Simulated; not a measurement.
BSiH6: results and run times by method

BSiH6 has 8 atoms, and is taken here as neutral and with spin multiplicity 2. A run at the CCSDT(Q)/cc-pVDZ level (62 basis functions) needed 5.5 s, on one NVIDIA H100 GPU and 2 threads of an AMD EPYC 7R13 (Zen 3).

Neighbour distances: Si–H 1.48 Å, B–H 1.19 to 1.39 Å. No bond of normal length joins SiH3 and BH3, which come within 2.03 Å. The geometry need not be a minimum. Single points, computed with an electronic-structure code. Settings: cc-pVDZ (62 functions).

Method         Energy (hartree)  Correlation energy (hartree)  Dipole (D)  Wall time  Hardware                                            Notes
PBE            −317.58931        –                             –           2.2 s      1 thread, AMD EPYC 7R13 (Zen 3)                     unrestricted
r²SCAN         −317.75199        –                             1.33        4.5 s      1 thread, AMD EPYC 7R13 (Zen 3)                     unrestricted; also forces
HF             −316.98034        –                             –           0.63 s     1 thread, AMD EPYC 7R13 (Zen 3)                     unrestricted
B3LYP          −317.83836        –                             –           1.7 s      1 thread, AMD EPYC 7R13 (Zen 3)                     unrestricted
BHLYP          −317.78807        –                             –           1.6 s      1 thread, AMD EPYC 7R13 (Zen 3)                     unrestricted
ωB97M-V        −317.73220        –                             1.37        6.5 s      1 thread, AMD EPYC 7R13 (Zen 3)                     unrestricted; also forces
B2PLYP         −317.62910        –                             –           2.0 s      1 thread, AMD EPYC 7R13 (Zen 3)                     6 frozen orbitals; unrestricted
RPA@PBE        −317.38802        −0.42773                      –           3.0 s      1 thread, AMD EPYC 7R13 (Zen 3)                     6 frozen orbitals; unrestricted
MRCISD+Q(3,3)  −317.23090        –                             –           2.2 s      1 × NVIDIA H100 + 2 threads, AMD EPYC 7R13 (Zen 3)  frozen core; restricted open-shell
CCSD(T)        −317.23151        −0.25117                      –           9.5 s      1 thread, AMD EPYC 7R13 (Zen 3)                     6 frozen orbitals; unrestricted; also forces
CCSDT(Q)       −317.23280        −0.25246                      –           5.5 s      1 × NVIDIA H100 + 2 threads, AMD EPYC 7R13 (Zen 3)  6 frozen orbitals; unrestricted

No ratio to PBE is drawn for the higher levels, because of different hardware or settings or searches for a lower state. CCSDT(Q) lies 1.29 millihartree below CCSD(T).

The CCSDT(Q) run was launched with:
    dft run in.yaml --threads 2 --pin off --events-out ev --progress --plain --max-ram 16896MiB --backend cuda --devices 0, --max-vram 18GiB

Times are wall-clock times, each measured once on a host shared with other jobs, which makes it rough. Other jobs may have used the GPU too. The times of the program are those of a development build of December 2026. Unless noted, its times include a search for a lower state from other starts. The results hold for the settings shown, and need not be converged.
